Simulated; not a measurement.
# Timings for La6In2Al8O24: PBEsol and HSE06

The system is a supercell of composition La6In2Al8O24. A run at the HSE06 level (40 atoms, 1×1×1 shifted k mesh) took 16 s, on one NVIDIA H100 GPU and 2 threads of an AMD EPYC 7R13 (Zen 3). Every run below took under a minute.

Cell: 40 atoms, edges of 7.544 Å, angles of 90°, 10.73 Å³ per atom. Single point with forces, populations and analysis of states, computed with an electronic-structure code. Settings: plane waves to 420 eV with PAW; a 1×1×1 shifted k mesh; no spin polarisation; symmetry off. HSE06 took 16 s on one NVIDIA H100 GPU and 2 threads of an AMD EPYC 7R13 (Zen 3). Result: gap 5.12 eV, largest force 0.120 eV/Å.

Starting cell: 40 atoms, edges of 7.544 Å, angles of 90°, 10.73 Å³ per atom. Its atoms' positions may differ from those above. Relaxation of the atoms, run with an electronic-structure code. Further output: populations. Settings: plane waves to 420 eV with PAW; a 1×1×1 shifted k mesh; no spin polarisation; symmetry off. PBEsol took 35 s on one NVIDIA H100 GPU and 2 threads of an AMD EPYC 7R13 (Zen 3). Result: gap 3.63 eV.

The HSE06 run was launched with `dft run in.yaml --threads 2 --pin off --max-ram 20900MiB --runs-dir r --events-out ev --progress --plain --backend cuda --devices 0, --max-vram 18GiB`.

Each time is the wall time of a single run on a host shared with other jobs, which makes it rough. Other jobs may have used the GPU too. The times of the program are those of a development build of December 2026. Gaps lie between the cell's highest filled and lowest empty level on the k mesh. The 1×1×1 mesh is coarse, and a denser one would cost more. Results belong to these settings; their convergence is not shown here.
